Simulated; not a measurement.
# Timings for C2H2FSi: PBE, CCSD(T) and more

C2H2FSi has 6 atoms, and is taken here with a charge of +1 and with spin multiplicity 1. A run at the CCSD(T)/def2-TZVPP level (163 basis functions) needed 19 s, on 2 threads of an Intel Xeon Platinum 8488C (Sapphire Rapids).

Neighbour distances include: Si–C 1.68 Å, C–F 1.29 Å, C–C 1.34 Å, Si–H 1.48 Å. Single points, run with an electronic-structure code. Settings: def2-TZVPP (163 functions). Hardware for each run: 2 threads of an Intel Xeon Platinum 8488C (Sapphire Rapids).

| Method | Energy (hartree) | Correlation energy (hartree) | HOMO–LUMO gap (eV) | Wall time | Notes |
| --- | --- | --- | --- | --- | --- |
| PBE-D4 | −466.06007 | – | – | 1.1 s |  |
| r²SCAN-D4 | −466.27666 | – | – | 1.9 s |  |
| B3LYP-D4 | −466.41884 | – | – | 1.6 s |  |
| PBE0-D4 | −466.07628 | – | 4.31 | 1.5 s |  |
| ωB97M-V | −466.31306 | – | – | 3.9 s |  |
| CCSD(T) | −465.62170 | −0.69790 | – | 19 s | 8 frozen orbitals |

On like hardware and at like settings, r²SCAN-D4 took about 1.8 times as long as PBE-D4, ωB97M-V about 3.5 times and CCSD(T) about 17 times.

The CCSD(T) run was launched with `dft run in.yaml --threads 2 --pin off --events-out ev --progress --plain --max-ram 4352MiB`.

Each time is the wall time of a single run on a host shared with other jobs, which makes it rough. The times of the program are those of a development build of December 2026. Unless noted, its times include a search for a lower state from other starts. The results hold for the settings shown, and need not be converged.
